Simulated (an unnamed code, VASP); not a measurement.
# The cost of calculations on TiZn2O4

The system is a periodic cell of composition TiZn2O4. A run at the r²SCAN level (28 atoms, 4×4×3 k mesh) finished in 3.6 min in the unnamed code, on 1 thread of an Arm Neoverse V1.

Cell: 28 atoms, space group P4_122, edges of 6.076, 6.076 and 8.516 Å, angles of 90°, 11.23 Å³ per atom. Single points with forces, stress, populations and field gradients, computed with the unnamed code. Settings: a 4×4×3 k mesh; no spin polarisation. Each one ran with 1 thread of an Arm Neoverse V1.
- PBE (plane waves to 420 eV with PAW; also fields on a grid): 2.4 min; gap 2.35 eV, pressure −1.2 GPa, largest force 0.058 eV/Å
- r²SCAN (plane waves to 500 eV with PAW): 3.6 min; gap 2.76 eV, pressure −7.1 GPa, largest force 0.151 eV/Å

No ratio is drawn from the two times, since the runs differ in settings.

The cell is the same as above. Single point with forces, stress and field gradients, run with VASP 6.6.1. Settings: plane waves to 580 eV with PAW (O, Ti_sv, Zn); a 4×4×3 k mesh; no spin polarisation. r²SCAN result: gap 2.77 eV, pressure −6.2 GPa, largest force 0.103 eV/Å.

The r²SCAN (unnamed code) run was launched with `dft run input.yaml --threads 1 --pin off --max-ram 2560MiB --backend cpu --events-out ev --progress --plain --runs-dir out`.

Each time is the wall time of a single run on a shared host, where other jobs can slow it. The times of the unnamed code are those of a development build of December 2026. Gaps are read on the k mesh, which can miss the band edges. The results hold for the settings shown, and need not be converged.
